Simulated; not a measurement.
The cost of calculations on C2H6AlInO

C2H6AlInO has 11 atoms, and is taken here as neutral and with spin multiplicity 1. A run at the CCSD(T)/def2-SVP level (116 basis functions) took 8.4 s, on 2 threads of an Intel Xeon 6975P-C (Granite Rapids). Every run below took under ten seconds.

Neighbour distances include: In–Al 3.12 Å, In–O 2.18 Å, In–C 2.15 Å, Al–O 1.89 Å. Single points, run with an electronic-structure code. Settings: core potential. Hardware for each run: 2 threads of an Intel Xeon 6975P-C (Granite Rapids).

Method   Basis                       Energy (hartree)  Correlation energy (hartree)  Wall time  Notes
MP2      def2-TZVPP (269 functions)  −586.22938        −0.94251                      7.8 s      12 frozen orbitals
CCSD(T)  def2-SVP (116 functions)    −585.69707        −0.68232                      8.4 s      12 frozen orbitals

No ratio is drawn from the two times, since the runs differ in settings.

Another geometry was used too. Neighbour distances include: In–Al 3.06 Å, In–O 2.42 Å, In–C 2.36 Å, Al–O 1.73 Å. Single point, computed with an electronic-structure code. Settings: def2-SVP (116 functions); no search from other starts; core potential. r²SCAN-D4 took 1.2 s on 2 threads of an Intel Xeon 6975P-C (Granite Rapids). Result: energy −587.33407 hartree.

The CCSD(T)/def2-SVP run was launched with:
    dft run input.yaml --threads 2 --pin off --max-ram 4350MiB --events-out events.jsonl --progress --plain --runs-dir runs

Each time is the wall time of a single run on a shared host, where other jobs can slow it. The times of the program are those of a development build of December 2026. Unless noted, its times include a search for a lower state from other starts. The results hold for the settings shown, and need not be converged.
